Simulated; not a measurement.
# C2H7FSSi at 8 levels of theory: results, times and hardware

C2H7FSSi (SMILES C[SiH](F)CS) has 12 atoms, and is taken here as neutral and with spin multiplicity 1. A run at the CCSD(T)/def2-TZVPP level (275 basis functions) finished in 4.2 min, on 4 threads of an Arm Neoverse V1. Every run below took under five minutes.

Neighbour distances include: Si–F 1.61 Å, C–S 1.82 Å, Si–C 1.85 to 1.87 Å, S–H 1.34 Å. Single points, run with an electronic-structure code. Hardware for each run: 4 threads of an Arm Neoverse V1.

| Method | Basis | Energy (hartree) | Correlation energy (hartree) | HOMO–LUMO gap (eV) | Dipole (D) | Wall time | Notes |
| --- | --- | --- | --- | --- | --- | --- | --- |
| PBE-D4 | def2-TZVPP (275 functions) | −867.60996 | – | 5.08 | 1.56 | 3.2 s | also forces |
| r²SCAN-D4 | def2-TZVPP (275 functions) | −867.99471 | – | 5.65 | 1.63 | 6.5 s | also forces |
| PBE0-D4 | def2-TZVPP (275 functions) | −867.68799 | – | 7.27 | – | 4.0 s |  |
| ωB97M-V | def2-TZVPP (275 functions) | −868.02006 | – | 11.29 | 1.62 | 15 s | also forces |
| ωB97X-V | def2-TZVPP (275 functions) | −867.97611 | – | 11.75 | – | 10 s |  |
| B2PLYP | def2-TZVPP (275 functions) | −867.75845 | – | – | – | 7.0 s | 13 frozen orbitals |
| MP2 | def2-QZVPP (521 functions) | −866.90511 | −0.97521 | – | – | 39 s | 13 frozen orbitals |
| CCSD(T) | def2-TZVPP (275 functions) | −866.89285 | −0.99211 | – | – | 4.2 min | 13 frozen orbitals |

On like hardware and at like settings, r²SCAN-D4/def2-TZVPP took about 2.1 times as long as PBE-D4/def2-TZVPP, and ωB97M-V/def2-TZVPP about 4.8 times. No ratio to PBE-D4/def2-TZVPP is drawn for the other higher levels, since the runs differ in settings.

The CCSD(T)/def2-TZVPP run was launched with `dft run in.yaml --threads 4 --pin off --events-out ev --progress --plain --max-ram 10444MiB`.

Times are wall-clock times, each measured once on a host shared with other jobs, which makes it rough. The times of the program are those of a development build of December 2026. Unless noted, its times include a search for a lower state from other starts. The results hold for the settings shown, and need not be converged.
